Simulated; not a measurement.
# Timings for CH3ClFGa: HF and r²SCAN

CH3ClFGa has 7 atoms, and is taken here as neutral and with spin multiplicity 1. A run at the r²SCAN-D4/def2-SVP level (93 basis functions) took 1.6 s, on 2 threads of an Arm Neoverse V1. Every run below took under ten seconds.

Neighbour distances: Ga–Cl 2.22 Å, C–F 1.39 Å, C–H 1.09 Å. No bond of normal length joins CH3F and GaCl, which come within 2.63 Å. Single points, run with an electronic-structure code. Each run used 2 threads of an Arm Neoverse V1.

| Method | Basis | Energy (hartree) | Wall time | Notes |
| --- | --- | --- | --- | --- |
| r²SCAN-D4 | def2-SVP (93 functions) | −2524.25770 | 1.6 s | no search from other starts |
| HF | STO-3G (40 functions) | −2492.65744 | 0.68 s |  |

No ratio is drawn from the two times, since the runs differ in settings.

The r²SCAN-D4/def2-SVP run was launched with `dft run input.yaml --threads 2 --pin off --max-ram 4350MiB --events-out events.jsonl --progress --plain --runs-dir runs`.

Each time is the wall time of a single run on a host shared with other jobs, which makes it rough. The program was a development build of December 2026, and later builds may differ in speed. Unless noted, its times include a search for a lower state from other starts. Results belong to these settings; their convergence is not shown here.
